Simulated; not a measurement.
# How long does r²SCAN take for CH6B2Si?

CH6B2Si (SMILES B1B[SiH2]C1) has 10 atoms, and is taken here as neutral and with spin multiplicity 1. A run at the r²SCAN-D4/def2-SVP level (90 basis functions) took 6.3 s, on 1 thread of an AMD EPYC (Zen 3).

Neighbour distances include: Si–C 1.97 Å, B–Si 1.91 Å, B–C 1.61 Å, B–B 1.57 Å. Single points, computed with an electronic-structure code. Each run used 1 thread of an AMD EPYC (Zen 3).

| Method | Basis | Energy (hartree) | Wall time | Notes |
| --- | --- | --- | --- | --- |
| r²SCAN-D4 | def2-SVP (90 functions) | −380.56738 | 6.3 s | no search from other starts |
| HF | STO-3G (30 functions) | −375.14825 | 0.93 s |  |

No cost ratio is given, since the runs differ in settings.

The r²SCAN-D4/def2-SVP run was launched with `dft run input.yaml --threads 1 --pin off --max-ram 2610MiB --events-out events.jsonl --progress --plain --runs-dir runs`.

Each time is the wall time of a single run on a shared host, where other jobs can slow it. The program was a development build of December 2026, and later builds may differ in speed. Unless noted, its times include a search for a lower state from other starts. The results hold for the settings shown, and need not be converged.
